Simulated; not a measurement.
# C5H8BN: results and run times by method

C5H8BN (SMILES BCn1cccc1) has 15 atoms, and is taken here as neutral and with spin multiplicity 1. A run at the CCSD(T)/def2-SVP level (138 basis functions) needed 24 s, on 4 threads of an Arm Neoverse V2.

Neighbour distances include: C–N 1.37 to 1.45 Å, C–C 1.39 to 1.42 Å, B–C 1.56 Å, C–H 1.09 to 1.11 Å. Single points, run with an electronic-structure code. Each one ran with 4 threads of an Arm Neoverse V2.
- MP2 (def2-TZVPP, 329 functions; 7 frozen orbitals): 7.8 s; energy −274.29753 hartree, correlation energy −1.11546 hartree
- CCSD(T) (def2-SVP, 138 functions; 7 frozen orbitals): 24 s; energy −273.89320 hartree, correlation energy −1.00762 hartree

No cost ratio is given, since the runs differ in settings.

Another geometry was used too. Neighbour distances include: C–N 1.36 to 1.44 Å, C–C 1.37 to 1.41 Å, B–C 1.57 Å, C–H 1.07 to 1.10 Å. Single point, computed with an electronic-structure code. Settings: def2-SVP (138 functions); no search from other starts. r²SCAN-D4 took 1.8 s on 4 threads of an Arm Neoverse V2. Result: energy −274.53280 hartree.

The CCSD(T)/def2-SVP run was launched with `dft run input.yaml --threads 4 --pin off --max-ram 7830MiB --events-out events.jsonl --progress --plain --runs-dir runs`.

Times are wall-clock times, each measured once on a host shared with other jobs, which makes it rough. The times of the program are those of a development build of December 2026. Unless noted, its times include a search for a lower state from other starts. Results belong to these settings; their convergence is not shown here.
